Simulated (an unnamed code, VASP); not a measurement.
# CuTlO2: PBEsol and r²SCAN

The system is a crystal of composition CuTlO2. A relaxation of cell and atoms at the r²SCAN+rVV10 level (8 atoms, 6×6×6 k mesh) needed 89 s in the unnamed code, on 4 threads of an Arm Neoverse V1.

Starting cell: 8 atoms, space group I-42d, edges of 6.021 Å, angles of 132.5°, 132.5° and 69.5°, 14.57 Å³ per atom. Relaxation of cell and atoms, computed with the unnamed code. Further output: fields on a grid. Settings: plane waves to 500 eV with PAW; a 6×6×6 k mesh; no spin polarisation. r²SCAN+rVV10 took 89 s on 4 threads of an Arm Neoverse V1. Result: relaxed volume 14.51 Å³/atom, no gap.

The cell is the same as at the start above. Single point with forces and stress, computed with VASP 6.6.1. Settings: plane waves to 600 eV with PAW (Cu, O, Tl_d); an 8×8×8 k mesh; no spin polarisation; PBEsol. Result: no gap, pressure 0.3 GPa, largest force 0.026 eV/Å.

The r²SCAN+rVV10 run was launched with `dft run input.yaml --threads 4 --pin off --max-ram 4608MiB --backend cpu --events-out ev --progress --plain --runs-dir out`.

Times are wall-clock times, each measured once on a host shared with other jobs, which makes it rough. The times of the unnamed code are those of a development build of December 2026. The results hold for the settings shown, and need not be converged.
